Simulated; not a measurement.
# How long does CCSDT(Q) take for AlGeH2?

AlGeH2 has 4 atoms, and is taken here with a charge of +1 and with spin multiplicity 3, which need not be its ground state. A run at the CCSDT(Q)/cc-pVDZ level (55 basis functions) took 40 s, on 1 thread of an Arm Neoverse V1. Every run below took under five minutes.

Neighbour distances: Al–Ge 2.59 Å, Ge–H 1.72 Å, Al–H 1.62 to 1.82 Å. Single points, computed with an electronic-structure code. Hardware for each run: 1 thread of an Arm Neoverse V1.

| Method | Basis | Energy (hartree) | Correlation energy (hartree) | Wall time | Notes |
| --- | --- | --- | --- | --- | --- |
| PBE | cc-pVDZ (55 functions) | −2319.75873 | – | 11 s | unrestricted |
| r²SCAN | cc-pVDZ (55 functions) | −2320.16705 | – | 32 s | unrestricted |
| HF | cc-pVDZ (55 functions) | −2318.06012 | – | 4.9 s | unrestricted |
| B3LYP | cc-pVDZ (55 functions) | −2320.27692 | – | 14 s | unrestricted |
| PBE0 | cc-pVDZ (55 functions) | −2319.82967 | – | 17 s | unrestricted |
| ωB97M-V | cc-pVDZ (55 functions) | −2320.06624 | – | 25 s | unrestricted |
| B2PLYP | cc-pVDZ (55 functions) | −2319.66169 | – | 20 s | 19 frozen orbitals; unrestricted |
| MP2 | cc-pVDZ (55 functions) | −2318.16172 | −0.10159 | 6.0 s | 19 frozen orbitals; unrestricted |
| RPA@PBE | cc-pVDZ (55 functions) | −2318.28932 | −0.26730 | 19 s | 19 frozen orbitals; unrestricted |
| SC-NEVPT2(8,5) | STO-3G (29 functions) | −2291.64140 | – | 2.2 s | frozen core; restricted open-shell |
| CCSD(T) | cc-pVDZ (55 functions) | −2318.20592 | −0.15431 | 22 s | 19 frozen orbitals; unrestricted |
| CCSDT | cc-pVDZ (55 functions) | −2318.20739 | −0.16005 | 89 s | 19 frozen orbitals; restricted open-shell; also forces |
| CCSDT(Q) | cc-pVDZ (55 functions) | −2318.20801 | −0.15640 | 40 s | 19 frozen orbitals; unrestricted |

No ratio to PBE/cc-pVDZ is drawn for the higher levels, because of different settings or searches for a lower state. Some correlated runs don't start from the lowest Hartree–Fock determinant. CCSDT(Q)/cc-pVDZ lies 2.09 millihartree below CCSD(T)/cc-pVDZ.

The CCSDT(Q)/cc-pVDZ run was launched with `dft run in.yaml --threads 1 --pin off --events-out ev --progress --plain --max-ram 2393MiB`.

Each time is the wall time of a single run on a shared host, where other jobs can slow it. The times of the program are those of a development build of December 2026. Unless noted, its times include a search for a lower state from other starts. Results belong to these settings; their convergence is not shown here.
